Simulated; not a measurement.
The cost of calculations on CHClLiSi

CHClLiSi has 5 atoms, and is taken here with a charge of +1 and with spin multiplicity 1. A run at the CCSD(T)/def2-TZVPP level (148 basis functions) finished in 9.6 s, on 2 threads of an Arm Neoverse V2. Every run below took under ten seconds.

Neighbour distances include: C–Cl 1.80 Å, Si–C 1.76 Å, Li–Cl 2.29 Å, Li–C 2.22 Å. Single points, computed with an electronic-structure code. Hardware for each run: 2 threads of an Arm Neoverse V2.

Method   Basis                       Energy (hartree)  Correlation energy (hartree)  HOMO–LUMO gap (eV)  Wall time  Notes
PBE0     def2-TZVPD (152 functions)  −795.32942        –                             3.93                2.2 s      also forces
CCSD(T)  def2-TZVPP (148 functions)  −794.63561        −0.53420                      –                   9.6 s      11 frozen orbitals

No cost ratio is given, since the runs differ in settings.

The CCSD(T)/def2-TZVPP run was launched with:
    dft run input.yaml --threads 2 --pin off --max-ram 4350MiB --events-out events.jsonl --progress --plain --runs-dir runs

Times are wall-clock times, each measured once on a host shared with other jobs, which makes it rough. The times of the program are those of a development build of December 2026. Unless noted, its times include a search for a lower state from other starts. Results belong to these settings; their convergence is not shown here.
